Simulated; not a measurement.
# What PBE and CCSD(T) cost for CH4OS

CH4OS (SMILES C=O.S) has 7 atoms, and is taken here as neutral and with spin multiplicity 1. A run at the CCSD(T)/def2-TZVPPD level (196 basis functions) needed 18 s, on 2 threads of an Intel Xeon 6975P-C (Granite Rapids).

Neighbour distances: C–O 1.20 Å, S–H 1.34 to 1.35 Å, C–H 1.11 Å. No bond of normal length joins H2S and CH2O, which come within 2.22 Å. Single points, computed with an electronic-structure code. Hardware for each run: 2 threads of an Intel Xeon 6975P-C (Granite Rapids).

| Method | Basis | Energy (hartree) | Correlation energy (hartree) | HOMO–LUMO gap (eV) | Wall time | Notes |
| --- | --- | --- | --- | --- | --- | --- |
| BLYP-D4 | def2-TZVPPD (196 functions) | −513.93889 | – | – | 1.5 s |  |
| PBE-D4 | def2-TZVPPD (196 functions) | −513.65707 | – | – | 1.0 s |  |
| B97M-V | def2-TZVPPD (196 functions) | −513.83451 | – | – | 3.5 s |  |
| r²SCAN-D4 | def2-TZVPPD (196 functions) | −513.86754 | – | – | 1.8 s |  |
| HF | STO-3G (23 functions) | −506.66487 | – | – | 0.10 s |  |
| HSE06-D4 | def2-TZVPPD (196 functions) | −513.67655 | – | – | 1.7 s |  |
| PBE0-D4 | def2-TZVPPD (196 functions) | −513.69006 | – | 5.75 | 1.4 s |  |
| ωB97M-V | def2-TZVPPD (196 functions) | −513.88922 | – | – | 4.2 s |  |
| B2PLYP | def2-TZVPPD (196 functions) | −513.74987 | – | – | 2.9 s | 7 frozen orbitals |
| MP2 | def2-QZVPPD (340 functions) | −513.27778 | −0.63408 | – | 9.0 s | 7 frozen orbitals |
| CCSD(T) | def2-TZVPPD (196 functions) | −513.27813 | −0.65033 | – | 18 s | 7 frozen orbitals |

On like hardware and at like settings, ωB97M-V/def2-TZVPPD took about 4.2 times as long as PBE-D4/def2-TZVPPD, B2PLYP/def2-TZVPPD about 2.9 times and CCSD(T)/def2-TZVPPD about 18 times. No ratio to PBE-D4/def2-TZVPPD is drawn for MP2/def2-QZVPPD, since the runs differ in settings.

The CCSD(T)/def2-TZVPPD run was launched with `dft run in.yaml --threads 2 --pin off --events-out ev --progress --plain --max-ram 5222MiB`.

Each time is the wall time of a single run on a shared host, where other jobs can slow it. The program was a development build of December 2026, and later builds may differ in speed. Unless noted, its times include a search for a lower state from other starts. Results belong to these settings; their convergence is not shown here.
